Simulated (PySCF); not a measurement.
# C7H4N2 at 2 levels of theory: results, times and hardware

C7H4N2 (SMILES N#CCC=C1C=C1C#N) has 13 atoms, and is taken here as neutral and with spin multiplicity 1. An NMR calculation at the PBE0/pcSseg-1 level (173 basis functions) took 24 s in PySCF, on 1 thread of an Arm Neoverse V1. Every run below took under a minute.

Neighbour distances: C–N 1.14 to 1.15 Å, C–C 1.31 to 1.51 Å, C–H 1.06 to 1.09 Å. NMR calculations, computed with PySCF 2.14.0 (with in-house routines). Settings: density fitting. Hardware for each run: 1 thread of an Arm Neoverse V1.

| Method | Basis | Mean C shielding (ppm) | Mean H shielding (ppm) | HOMO–LUMO gap (eV) | Wall time | Notes |
| --- | --- | --- | --- | --- | --- | --- |
| HCTH407 | pcSseg-0 (89 functions) | 83.7 | 28.59 | 2.60 | 12 s |  |
| PBE0 | pcSseg-1 (173 functions) | 82.0 | 26.95 | 4.42 | 24 s | also field gradients and a triplet excitation |

No ratio is drawn from the two times, since the runs differ in settings.

Each time is the wall time of a single run on a shared host, where other jobs can slow it. The results hold for the settings shown, and need not be converged.
